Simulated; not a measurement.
# How long does PBE0 take for C2H8ClNSn?

C2H8ClNSn has 13 atoms, and is taken here as neutral and with spin multiplicity 1. A geometry optimisation at the PBE0/def2-SVP level (126 basis functions) took 26 s, on 4 threads of an Arm Neoverse V2. Every run below took under a minute.

Neighbour distances at the start include: Sn–Cl 2.41 Å, Sn–N 2.10 Å, C–N 1.47 Å, Sn–H 1.74 Å. Geometry optimisation, run with an electronic-structure code. Settings: def2-SVP (126 functions); core potential. PBE0 took 26 s on 4 threads of an Arm Neoverse V2. Result: energy −809.73603 hartree, dipole 2.44 D.

Neighbour distances at the start include: Sn–Cl 2.41 Å, Sn–N 2.10 Å, C–N 1.47 Å, Sn–H 1.74 Å. Geometry optimisation, run with an electronic-structure code. Settings: def2-SVP (126 functions); core potential. PBE took 36 s on 4 threads of an Intel Xeon Platinum 8259CL (Cascade Lake). Result: energy −809.66396 hartree, dipole 2.36 D.

The PBE0 run was launched with `dft run input.yaml --threads 4 --pin off --max-ram 5120MiB --backend cpu --events-out ev --progress --plain --runs-dir out`.

Times are wall-clock times, each measured once on a shared host, where other jobs can slow it. The times of the program are those of a development build of December 2026. Unless noted, its times include a search for a lower state from other starts. Results belong to these settings; their convergence is not shown here.
